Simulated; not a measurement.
The cost of calculations on NbVCN

The system is a crystal of composition NbVCN. A run at the r²SCAN level (4 atoms, 14×14×10 k mesh) took 27 s, on 1 thread of an Arm Neoverse V2. Every run below took under a minute.

Cell: 4 atoms, space group P4/mmm, edges of 3.086, 3.086 and 4.303 Å, angles of 90°, 10.25 Å³ per atom. Single points with forces and stress, computed with an electronic-structure code.

Method      Basis                           k mesh    Gap (eV)  Pressure (GPa)  Wall time  Hardware                                                Notes
PBE         PAW, 420 eV                     14×14×10  none      −3.6            12 s       1 thread, Arm Neoverse V2                               no spin polarisation; also populations
revPBE+SOC  fully relativistic PAW, 420 eV  7×7×5     none      −0.2            14 s       2 threads, Intel Xeon Platinum 8488C (Sapphire Rapids)  noncollinear spin; also bands on a path
r²SCAN      PAW, 500 eV                     14×14×10  none      −5.9            27 s       1 thread, Arm Neoverse V2                               no spin polarisation

No ratio to PBE is drawn for r²SCAN, since the runs differ in settings.

The r²SCAN run was launched with:
    dft run input.yaml --threads 1 --pin off --max-ram 2560MiB --backend cpu --events-out ev --progress --plain --runs-dir out

Each time is the wall time of a single run on a host shared with other jobs, which makes it rough. The program was a development build of December 2026, and later builds may differ in speed. With spin, its times can include a search for a lower state. The results hold for the settings shown, and need not be converged.
